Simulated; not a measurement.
# The cost of calculations on C4H4ClF

C4H4ClF (SMILES FC#CCCCl) has 10 atoms, and is taken here as neutral and with spin multiplicity 1. A run at the CCSD(T)/def2-TZVPP level (253 basis functions) finished in 2.1 min, on 4 threads of an Intel Xeon Platinum 8259CL (Cascade Lake).

Neighbour distances: C–Cl 1.78 Å, C–F 1.27 Å, C–C 1.19 to 1.52 Å, C–H 1.09 Å. Single points, run with an electronic-structure code. Hardware for each run: 4 threads of an Intel Xeon Platinum 8259CL (Cascade Lake).

| Method | Basis | Energy (hartree) | Correlation energy (hartree) | HOMO–LUMO gap (eV) | Dipole (D) | Wall time | Notes |
| --- | --- | --- | --- | --- | --- | --- | --- |
| PBE-D4 | def2-TZVPP (253 functions) | −714.41714 | – | 6.04 | 0.94 | 7.0 s | also forces |
| r²SCAN-D4 | def2-TZVPP (253 functions) | −714.72808 | – | 6.60 | 0.99 | 4.3 s | also forces |
| PBE0-D4 | def2-TZVPP (253 functions) | −714.46536 | – | 8.39 | – | 3.0 s |  |
| ωB97M-V | def2-TZVPP (253 functions) | −714.78286 | – | 12.49 | 0.83 | 10 s | also forces |
| ωB97X-V | def2-TZVPP (253 functions) | −714.74691 | – | 12.91 | – | 7.0 s |  |
| B2PLYP | def2-TZVPP (253 functions) | −714.57360 | – | – | – | 6.0 s | 10 frozen orbitals |
| MP2 | def2-QZVPP (475 functions) | −713.93650 | −1.15477 | – | – | 22 s | 10 frozen orbitals |
| CCSD(T) | def2-TZVPP (253 functions) | −713.91358 | −1.15545 | – | – | 2.1 min | 10 frozen orbitals |

On like hardware and at like settings, B2PLYP/def2-TZVPP took about 2.0 times as long as PBE0-D4/def2-TZVPP, and CCSD(T)/def2-TZVPP about 42 times. No ratio to PBE0-D4/def2-TZVPP is drawn for MP2/def2-QZVPP, since the runs differ in settings.

The CCSD(T)/def2-TZVPP run was launched with `dft run in.yaml --threads 4 --pin off --events-out ev --progress --plain --max-ram 10444MiB`.

Times are wall-clock times, each measured once on a host shared with other jobs, which makes it rough. The times of the program are those of a development build of December 2026. Unless noted, its times include a search for a lower state from other starts. Results belong to these settings; their convergence is not shown here.
